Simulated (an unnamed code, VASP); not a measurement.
# The cost of calculations on ZnO

The system is a periodic cell of composition ZnO. A run at the HSE06 level (64 atoms, 1×1×1 k mesh) finished in 4.6 min in the unnamed code, on 7 threads of an Arm Neoverse V2.

Cell: 64 atoms, space group Fm-3m, edges of 8.530 Å, angles of 90°, 9.70 Å³ per atom. Single points with forces, populations and analysis of states, run with the unnamed code. Settings: a 1×1×1 k mesh; no spin polarisation. Each run used 7 threads of an Arm Neoverse V2.
- r²SCAN (plane waves to 500 eV with PAW): 15 s; gap 1.56 eV
- HSE06 (plane waves to 420 eV with PAW): 4.6 min; gap 2.77 eV

No cost ratio is given, since the runs differ in settings.

The cell is the same as above. Single points, computed with VASP 6.6.1. Settings: plane waves to 520 eV with PAW (O, Zn); no spin polarisation.
- PBEsol (1×1×1 shifted mesh; symmetry off; also fields on a grid): gap 2.30 eV, pressure 1.2 GPa
- r²SCAN (1×1×1 mesh): gap 1.54 eV, pressure 2.1 GPa

r²SCAN includes a first step with PBE.

Each step of the r²SCAN (VASP) run was launched with `mpirun -np 1 vasp_gam > vasp.out`.

Times are wall-clock times, each measured once on a host shared with other jobs, which makes it rough. The times of the unnamed code are those of a development build of December 2026. Gaps are read on the k mesh, which can miss the band edges. The 1×1×1 mesh is coarse, and a denser one would cost more. The results hold for the settings shown, and need not be converged.
